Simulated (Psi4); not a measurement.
# Timings for C2H3N2: PBE, MP3 and more

C2H3N2 (SMILES C=NC=[N]) has 7 atoms, and is taken here as neutral and with spin multiplicity 2. A run at the MP3/aug-cc-pVDZ level (119 basis functions) took 78 s in Psi4, on 1 thread of an Intel Xeon Platinum 8259CL (Cascade Lake).

Neighbour distances: C–N 1.22 to 1.40 Å, C–H 1.08 to 1.11 Å. Single points, computed with Psi4 1.11. Settings: aug-cc-pVDZ (119 functions); unrestricted.

| Method | Energy (hartree) | Correlation energy (hartree) | Dipole (D) | Wall time | Hardware | Notes |
| --- | --- | --- | --- | --- | --- | --- |
| BLYP | −187.38072 | – | 3.92 | 49 s | 1 thread, Intel Xeon Platinum 8488C (Sapphire Rapids) |  |
| PBE | −187.20974 | – | 3.91 | 64 s | 1 thread, Intel Xeon Platinum 8488C (Sapphire Rapids) | also forces |
| HF | −186.33352 | – | 3.97 | 19 s | 1 thread, Intel Xeon Platinum 8488C (Sapphire Rapids) | also forces |
| DSD-PBEP86 | −187.05291 | – | – | 1.8 min | 1 thread, Intel Xeon Platinum 8259CL (Cascade Lake) | 4 frozen orbitals; density fitting for correlation |
| MP2 | −186.87056 | −0.53704 | – | 17 s | 1 thread, Intel Xeon Platinum 8488C (Sapphire Rapids) | 4 frozen orbitals |
| MP3 | −186.90371 | −0.57019 | – | 78 s | 1 thread, Intel Xeon Platinum 8259CL (Cascade Lake) | 4 frozen orbitals |

No ratio to PBE is drawn for DSD-PBEP86, MP2 or MP3, since the runs differ in hardware or settings. ⟨S²⟩ of the unrestricted determinant reaches 1.10, against 0.75 for a pure spin state.

The MP3 run was launched with `psi4 job.in job.out -n 1`.

Each time is the wall time of a single run on a host shared with other jobs, which makes it rough. The results hold for the settings shown, and need not be converged.
